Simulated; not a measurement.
What r²SCAN and MP2 cost for SiNOClF

SiNOClF (SMILES F[Si]1(Cl)[N]O1) has 5 atoms, and is taken here as neutral and with spin multiplicity 2. A run at the MP2/def2-TZVPP level (177 basis functions) needed 9.9 s, on 1 thread of an Intel Xeon Platinum 8259CL (Cascade Lake). Every run below took under a minute.

Neighbour distances include: Si–Cl 2.01 Å, Si–F 1.59 Å, Si–O 1.66 Å, Si–N 1.72 Å. Single points, run with an electronic-structure code. Settings: unrestricted. Hardware for each run: 1 thread of an Intel Xeon Platinum 8259CL (Cascade Lake).

Method   Basis                       Energy (hartree)  Correlation energy (hartree)  Dipole (D)  Wall time  Notes
PBE0     def2-TZVPD (206 functions)  −979.15951        –                             2.33        19 s       also forces
MP2      def2-TZVPP (177 functions)  −978.29003        −0.94625                      –           9.9 s      13 frozen orbitals
CCSD(T)  def2-SVP (78 functions)     −977.53721        −0.76986                      –           17 s       13 frozen orbitals

No ratio to PBE0/def2-TZVPD is drawn for MP2/def2-TZVPP or CCSD(T)/def2-SVP, since the runs differ in settings.

Another geometry was used too. Neighbour distances include: Si–Cl 1.96 Å, Si–F 1.59 Å, Si–O 1.68 Å, Si–N 1.70 Å. Single point, computed with an electronic-structure code. Settings: def2-SVP (78 functions); unrestricted; no search from other starts. r²SCAN-D4 took 3.3 s on 1 thread of an Intel Xeon Platinum 8259CL (Cascade Lake). Result: energy −978.94243 hartree.

The MP2/def2-TZVPP run was launched with:
    dft run input.yaml --threads 1 --pin off --max-ram 2610MiB --events-out events.jsonl --progress --plain --runs-dir runs

Times are wall-clock times, each measured once on a host shared with other jobs, which makes it rough. The times of the program are those of a development build of December 2026. Unless noted, its times include a search for a lower state from other starts. The results hold for the settings shown, and need not be converged.
